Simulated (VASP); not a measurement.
# How long does r²SCAN take for K2Ca3Cl?

The system is a crystal of composition K2Ca3Cl. A run at the r²SCAN level (6 atoms, 6×6×4 k mesh) took 18 min in VASP, with 1 MPI rank on an Intel Xeon.

Cell: 6 atoms, space group P-3m1, edges of 6.007, 6.007 and 9.639 Å, angles of 90°, 90° and 120°, 50.21 Å³ per atom. Single points with forces and stress, run with VASP 6.6.1. Settings: a 6×6×4 k mesh; no spin polarisation.
- PBE (plane waves to 520 eV with PAW (Ca_sv, Cl, K_sv); also fields on a grid): 2.9 min with 1 MPI rank on an Intel Xeon 6975P-C (Granite Rapids); no gap, pressure 0.0 GPa, largest force 0.003 eV/Å
- r²SCAN (plane waves to 550 eV with PAW (Ca_sv, Cl, K_sv)): 18 min with 1 MPI rank on an Intel Xeon; no gap, pressure 0.1 GPa, largest force 0.048 eV/Å

No ratio is drawn from the two times, since the runs differ in hardware and settings. The time of r²SCAN includes a first step with PBE, which took 5.7 min.

Each step of the r²SCAN run was launched with `mpirun -np 1 vasp_std > vasp.out`.

Times are wall-clock times, each measured once on a host shared with other jobs, which makes it rough. Results belong to these settings; their convergence is not shown here.
